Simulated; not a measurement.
# The cost of calculations on CHS2Se

CHS2Se (SMILES S=C[Se][S-]) has 5 atoms, and is taken here with a charge of −1 and with spin multiplicity 1. A run at the CCSD(T)/def2-SVPD level (123 basis functions) needed 21 s, on 2 threads of an Intel Xeon at 2.7 GHz. Every run below took under a minute.

Neighbour distances: Se–S 2.16 Å, C–Se 1.84 Å, C–S 1.66 Å, C–H 1.10 Å. Single points, run with an electronic-structure code. Each run used 2 threads of an Intel Xeon at 2.7 GHz.
- MP2 (def2-TZVPPD, 213 functions; 20 frozen orbitals): 7.8 s; energy −3234.21599 hartree, correlation energy −0.79083 hartree
- CCSD(T) (def2-SVPD, 123 functions; 20 frozen orbitals): 21 s; energy −3233.53952 hartree, correlation energy −0.71939 hartree

No ratio is drawn from the two times, since the runs differ in settings.

Another geometry was used too. Neighbour distances: Se–S 2.08 Å, C–Se 1.85 Å, C–S 1.65 Å, C–H 1.09 Å. Single point, computed with an electronic-structure code. Settings: def2-SVPD (123 functions); no search from other starts. r²SCAN-D4 took 2.6 s on 2 threads of an Intel Xeon at 2.7 GHz. Result: energy −3236.07724 hartree.

The CCSD(T)/def2-SVPD run was launched with `dft run input.yaml --threads 2 --pin off --max-ram 4350MiB --events-out events.jsonl --progress --plain --runs-dir runs`.

Times are wall-clock times, each measured once on a shared host, where other jobs can slow it. The program was a development build of December 2026, and later builds may differ in speed. Unless noted, its times include a search for a lower state from other starts. The results hold for the settings shown, and need not be converged.
